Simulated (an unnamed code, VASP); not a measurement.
# The cost of calculations on NbH2

The system is a crystal of composition NbH2. A run at the r²SCAN level (6 atoms, 12×12×6 k mesh) took 6.9 s in the unnamed code, on 1 thread of an AMD EPYC 7R43 (Zen 3).

Cell: 6 atoms, space group P6_3/mmc, edges of 3.252, 3.252 and 4.950 Å, angles of 90°, 90° and 120°, 7.56 Å³ per atom. Single points with forces and stress, run with the unnamed code. Settings: a 12×12×6 k mesh; no spin polarisation. Each one ran with 1 thread of an AMD EPYC 7R43 (Zen 3).

| Method | Basis | Gap (eV) | Pressure (GPa) | Wall time | Notes |
| --- | --- | --- | --- | --- | --- |
| PBE | PAW, 420 eV | none | 0.0 | 46 s | also bands on a path, DOS, Bader charges, populations and fields on a grid |
| r²SCAN | PAW, 500 eV | none | −1.9 | 6.9 s |  |

No cost ratio is given, since the runs differ in settings.

Starting cell: 6 atoms, space group P6_3/mmc, edges of 3.142, 3.142 and 5.544 Å, angles of 90°, 90° and 120°, 7.90 Å³ per atom. Relaxation of cell and atoms, computed with VASP 6.6.1. Settings: plane waves to 600 eV with PAW (H, Nb_sv); a 12×12×8 k mesh; no spin polarisation; r²SCAN. Result: relaxed volume 7.88 Å³/atom, no gap.

The r²SCAN (unnamed code) run was launched with `dft run input.yaml --threads 1 --pin off --max-ram 2560MiB --backend cpu --events-out ev --progress --plain --runs-dir out`.

Times are wall-clock times, each measured once on a host shared with other jobs, which makes it rough. The unnamed code was a development build of December 2026, and later builds may differ in speed. Results belong to these settings; their convergence is not shown here.
